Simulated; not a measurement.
# What PBE and PBE0 cost for HfZrO4

HfZrO4 has 6 atoms, and is taken here with a charge of +1 and with spin multiplicity 2. A run at the PBE0-D4/def2-TZVP level (204 basis functions) needed 45 s, on 4 threads of an Arm Neoverse V1. Every run below took under a minute.

Neighbour distances: Hf–Zr 2.99 Å, Hf–O 1.77 to 1.98 Å, Zr–O 1.75 to 1.99 Å. Single points, computed with an electronic-structure code. Settings: def2-TZVP (204 functions); unrestricted; no search from other starts; core potential. Each run used 4 threads of an Arm Neoverse V1.
- PBE-D4 (started from an earlier run): 6.5 s; energy −395.81461 hartree
- r²SCAN-D4 (started from an earlier run): 31 s; energy −395.97107 hartree
- PBE0-D4: 45 s; energy −395.69558 hartree

No ratio to PBE-D4 is drawn for r²SCAN-D4 or PBE0-D4, because of different settings or a start from an earlier run.

The PBE0-D4 run was launched with `dft run in.yaml --threads 4 --pin off --events-out ev --progress --plain --max-ram 8704MiB`.

Times are wall-clock times, each measured once on a shared host, where other jobs can slow it. The program was a development build of December 2026, and later builds may differ in speed. Results belong to these settings; their convergence is not shown here.
